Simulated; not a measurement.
# Timings for NiGe: LDA, r²SCAN and more

The system is a periodic cell of composition NiGe. A run at the r²SCAN level (32 atoms, 3×2×3 k mesh) took 9.7 s, on one NVIDIA H100 GPU and 2 threads of an AMD EPYC 7R13 (Zen 3). Every run below took under a minute.

Cell: 32 atoms, space group Pnma, edges of 8.683 Å, angles of 103.2°, 132.7° and 95.4°, 13.73 Å³ per atom. Single points with forces and stress, computed with an electronic-structure code. Settings: a 3×2×3 k mesh; no spin polarisation. Each one ran with one NVIDIA H100 GPU and 2 threads of an AMD EPYC 7R13 (Zen 3).
- LDA (plane waves to 420 eV with PAW (an earlier set)): 13 s; no gap, pressure −10.9 GPa, largest force 0.153 eV/Å
- PBEsol (plane waves to 420 eV with PAW (an earlier set)): 7.8 s; no gap, pressure −6.5 GPa, largest force 0.062 eV/Å
- r²SCAN (plane waves to 500 eV with PAW (an earlier set)): 9.7 s; no gap, pressure −4.8 GPa, largest force 0.098 eV/Å

No ratio to LDA is drawn for r²SCAN, since the runs differ in settings.

Each time is the wall time of a single run on a host shared with other jobs, which makes it rough. Other jobs may have used the GPU too. The program was a development build of December 2026, and later builds may differ in speed. The results hold for the settings shown, and need not be converged.
